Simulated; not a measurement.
# Timings for CrF3: PBE, PBE0 and more

CrF3 has 4 atoms, and is taken here with a charge of +1 and with spin multiplicity 1. A run at the PBE0-D4/def2-TZVP level (138 basis functions) finished in 2.5 s, on 4 threads of an Arm Neoverse V2, building on an earlier run. Every run below took under ten seconds.

Neighbour distances: Cr–F 1.73 Å. Single points, run with an electronic-structure code. Settings: def2-TZVP (138 functions); no search from other starts; started from an earlier run. Hardware for each run: 4 threads of an Arm Neoverse V2.
- PBE-D4: 0.85 s; energy −1343.34386 hartree
- r²SCAN-D4: 2.0 s; energy −1343.67549 hartree, HOMO–LUMO gap 0.67 eV
- PBE0-D4: 2.5 s; energy −1343.28044 hartree, HOMO–LUMO gap 4.03 eV

No ratio to PBE-D4 is drawn for r²SCAN-D4 or PBE0-D4, because of a start from an earlier run.

The PBE0-D4 run was launched with `dft run in.yaml --threads 4 --pin off --events-out ev --progress --plain --max-ram 3916MiB`.

Times are wall-clock times, each measured once on a shared host, where other jobs can slow it. The times of the program are those of a development build of December 2026. The results hold for the settings shown, and need not be converged.
